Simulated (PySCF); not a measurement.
# The cost of calculations on C4H11N2PSi

C4H11N2PSi (SMILES CN1C=CN(C)P1[SiH3]) has 19 atoms, and is taken here as neutral and with spin multiplicity 1. An NMR calculation at the PBE0/pcSseg-1 level (205 basis functions) finished in 33 s in PySCF, on 1 thread of an Arm Neoverse V2.

Neighbour distances include: Si–P 2.29 Å, P–N 1.76 Å, C–N 1.41 to 1.45 Å, C–C 1.35 Å. NMR calculations, computed with PySCF 2.14.0 (with in-house routines). Settings: pcSseg-1 (205 functions); density fitting. Hardware for each run: 1 thread of an Arm Neoverse V2.
- PBE0 (continuum solvent, dichloromethane): 33 s; mean C shielding 98.6 ppm, mean H shielding 27.86 ppm, HOMO–LUMO gap 5.02 eV
- WP04: 32 s; mean C shielding 85.9 ppm, mean H shielding 28.46 ppm, HOMO–LUMO gap 4.29 eV

No cost ratio is given, since the runs differ in settings.

Times are wall-clock times, each measured once on a shared host, where other jobs can slow it. The results hold for the settings shown, and need not be converged.
